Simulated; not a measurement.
# C6H5F3Hf: results and run times by method

C6H5F3Hf has 15 atoms, and is taken here with a charge of +1 and with spin multiplicity 2. A run at the MP2/def2-QZVPP level (744 basis functions) finished in 73 s, on one NVIDIA H100 GPU and 4 threads of an AMD EPYC 7R13 (Zen 3). Every run below took under five minutes.

Neighbour distances: Hf–F 1.90 Å, Hf–C 2.20 Å, C–C 1.39 to 1.40 Å, C–H 1.08 to 1.09 Å. Single points, computed with an electronic-structure code. Settings: unrestricted; core potential. Each run used one NVIDIA H100 GPU and 4 threads of an AMD EPYC 7R13 (Zen 3).

| Method | Basis | Energy (hartree) | Correlation energy (hartree) | Wall time | Notes |
| --- | --- | --- | --- | --- | --- |
| PBE-D4 | def2-TZVPP (405 functions) | −578.79654 | – | 31 s |  |
| PBEsol-D3(BJ)-ATM | def2-TZVPP (405 functions) | −576.83431 | – | 29 s |  |
| r²SCAN-D4 | def2-TZVPP (405 functions) | −579.11858 | – | 36 s |  |
| B3LYP-D4 | def2-TZVPP (405 functions) | −579.38953 | – | 29 s |  |
| PBE0-D4 | def2-TZVPP (405 functions) | −578.77396 | – | 18 s |  |
| ωB97M-V | def2-TZVPP (405 functions) | −579.10292 | – | 37 s |  |
| B2PLYP | def2-TZVPP (405 functions) | −578.88279 | – | 15 s | 9 frozen orbitals |
| MP2 | def2-TZVPP (405 functions) | −578.05173 | −1.93990 | 48 s | 9 frozen orbitals |
| MP2 | def2-QZVPP (744 functions) | −578.25373 | −2.11791 | 73 s | 9 frozen orbitals |

No ratio to PBE-D4/def2-TZVPP is drawn for the higher levels, because of different settings or searches for a lower state.

The MP2/def2-QZVPP run was launched with `dft run in.yaml --threads 4 --pin off --events-out ev --progress --plain --max-ram 66560MiB --backend cuda --devices 0, --max-vram 37GiB`.

Times are wall-clock times, each measured once on a shared host, where other jobs can slow it. Other jobs may have used the GPU too. The times of the program are those of a development build of December 2026. Unless noted, its times include a search for a lower state from other starts. Results belong to these settings; their convergence is not shown here.
